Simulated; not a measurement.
# How long does CCSD(T) take for TiSiNH7O3?

TiSiNH7O3 has 13 atoms, and is taken here with a charge of +1 and with spin multiplicity 2. A run at the CCSD(T)/def2-SVP level (140 basis functions) finished in 8.0 s, on one NVIDIA H100 GPU and 2 threads of an AMD EPYC 7R13 (Zen 3), building on an earlier run.

Neighbour distances include: Ti–Si 3.22 Å, Ti–O 1.79 to 1.80 Å, Ti–N 1.90 Å, Si–N 1.74 Å. Single points, computed with an electronic-structure code. Settings: unrestricted; no search from other starts.

| Method | Basis | Energy (hartree) | Correlation energy (hartree) | Wall time | Hardware | Notes |
| --- | --- | --- | --- | --- | --- | --- |
| PBE-D4 | def2-TZVP (248 functions) | −1422.96625 | – | 10 s | 2 threads, AMD EPYC 7R13 (Zen 3) | started from an earlier run |
| r²SCAN-D4 | def2-TZVP (248 functions) | −1423.43642 | – | 18 s | 2 threads, AMD EPYC 7R13 (Zen 3) | started from an earlier run |
| PBE0-D4 | def2-TZVP (248 functions) | −1422.98202 | – | 19 s | 2 threads, AMD EPYC 7R13 (Zen 3) |  |
| CCSD(T) | def2-SVP (140 functions) | −1421.11579 | −1.20991 | 8.0 s | 1 × NVIDIA H100 + 2 threads, AMD EPYC 7R13 (Zen 3) | 14 frozen orbitals; started from an earlier run |

No ratio to PBE-D4/def2-TZVP is drawn for r²SCAN-D4/def2-TZVP, PBE0-D4/def2-TZVP or CCSD(T)/def2-SVP, because of different hardware or settings or a start from an earlier run.

The CCSD(T)/def2-SVP run was launched with `dft run in.yaml --threads 2 --pin off --events-out ev --progress --plain --max-ram 32768MiB --backend cuda --devices 0, --max-vram 18GiB`.

Times are wall-clock times, each measured once on a shared host, where other jobs can slow it. Other jobs may have used the GPU too. The program was a development build of December 2026, and later builds may differ in speed. Results belong to these settings; their convergence is not shown here.
